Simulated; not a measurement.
# The cost of calculations on CH6BFO

CH6BFO has 10 atoms, and is taken here as neutral and with spin multiplicity 1. A geometry optimisation at the PBE0/def2-SVPD level (134 basis functions) took 53 s, on 4 threads of an Intel Xeon Platinum 8488C (Sapphire Rapids).

Neighbour distances at the start include: B–F 1.34 Å, B–O 1.38 Å, B–C 1.56 Å, O–H 0.96 Å. No bond of normal length joins CH4BFO and H2, which come within 2.21 Å. Geometry optimisation, run with an electronic-structure code. Settings: def2-SVPD (134 functions). PBE0 took 53 s on 4 threads of an Intel Xeon Platinum 8488C (Sapphire Rapids). Result: energy −241.29926 hartree, dipole 2.80 D.

Neighbour distances at the start include: B–F 1.33 Å, B–O 1.38 Å, B–C 1.57 Å, O–H 0.96 Å. No bond of normal length joins CH4BFO and H2, which come within 2.22 Å. Geometry optimisation, run with an electronic-structure code. Settings: def2-SVP (86 functions). r²SCAN-D4 took 41 s on 2 threads of an Intel Xeon Platinum 8488C (Sapphire Rapids). Result: energy −241.42092 hartree, dipole 2.71 D.

The PBE0/def2-SVPD run was launched with `dft run input.yaml --threads 4 --pin off --max-ram 5120MiB --backend cpu --events-out ev --progress --plain --runs-dir out`.

Each time is the wall time of a single run on a host shared with other jobs, which makes it rough. The program was a development build of December 2026, and later builds may differ in speed. Unless noted, its times include a search for a lower state from other starts. The results hold for the settings shown, and need not be converged.
